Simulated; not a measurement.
# C2H3BrCuF: results and run times by method

C2H3BrCuF has 8 atoms, and is taken here as neutral and with spin multiplicity 1. A run at the r²SCAN-D4/def2-SVP level (120 basis functions) needed 2.8 s, on 2 threads of an Arm Neoverse V1. Every run below took under ten seconds.

Neighbour distances include: C–Br 1.99 Å, Cu–C 1.89 Å, C–F 1.34 Å, C–C 1.48 Å. Single points, computed with an electronic-structure code. Each run used 2 threads of an Arm Neoverse V1.

| Method | Basis | Energy (hartree) | Wall time | Notes |
| --- | --- | --- | --- | --- |
| r²SCAN-D4 | def2-SVP (120 functions) | −4391.65135 | 2.8 s | no search from other starts |
| HF | STO-3G (54 functions) | −4339.50344 | 2.7 s |  |

No cost ratio is given, since the runs differ in settings.

The r²SCAN-D4/def2-SVP run was launched with `dft run input.yaml --threads 2 --pin off --max-ram 4350MiB --events-out events.jsonl --progress --plain --runs-dir runs`.

Each time is the wall time of a single run on a host shared with other jobs, which makes it rough. The program was a development build of December 2026, and later builds may differ in speed. Unless noted, its times include a search for a lower state from other starts. Results belong to these settings; their convergence is not shown here.
